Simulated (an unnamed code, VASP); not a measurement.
# What PBE and r²SCAN cost for K3NbHOF7

The system is a periodic cell of composition K3NbHOF7. A run at the r²SCAN level (26 atoms, 3×3×3 k mesh) needed 60 s in the unnamed code, on 1 thread of an Intel Xeon 6975P-C (Granite Rapids).

Cell: 26 atoms, space group C2/c, edges of 8.446, 8.446 and 7.004 Å, angles of 91.9°, 91.9° and 116.5°, 17.15 Å³ per atom. Single points with forces, stress, populations and field gradients, computed with the unnamed code. Settings: a 3×3×3 k mesh; no spin polarisation. Each run used 1 thread of an Intel Xeon 6975P-C (Granite Rapids).

| Method | Basis | Gap (eV) | Pressure (GPa) | Largest force (eV/Å) | Wall time |
| --- | --- | --- | --- | --- | --- |
| PBE | PAW, 420 eV | 4.23 | −1.3 | 1.331 | 29 s |
| r²SCAN | PAW, 500 eV | 4.63 | −3.7 | 1.821 | 60 s |

No cost ratio is given, since the runs differ in settings. The forces show that the atoms are well away from equilibrium.

The cell is the same as above. Single point with forces, stress and field gradients, run with VASP 6.6.1. Settings: plane waves to 520 eV with PAW (F, H, K_sv, Nb_sv, O); a 3×3×3 k mesh; no spin polarisation. r²SCAN result: gap 4.61 eV, pressure −3.7 GPa, largest force 1.742 eV/Å.

The forces show that the atoms are well away from equilibrium.

The r²SCAN (unnamed code) run was launched with `dft run input.yaml --threads 1 --pin off --max-ram 2560MiB --backend cpu --events-out ev --progress --plain --runs-dir out`.

Each time is the wall time of a single run on a shared host, where other jobs can slow it. The unnamed code was a development build of December 2026, and later builds may differ in speed. Gaps are read on the k mesh, which can miss the band edges. Results belong to these settings; their convergence is not shown here.
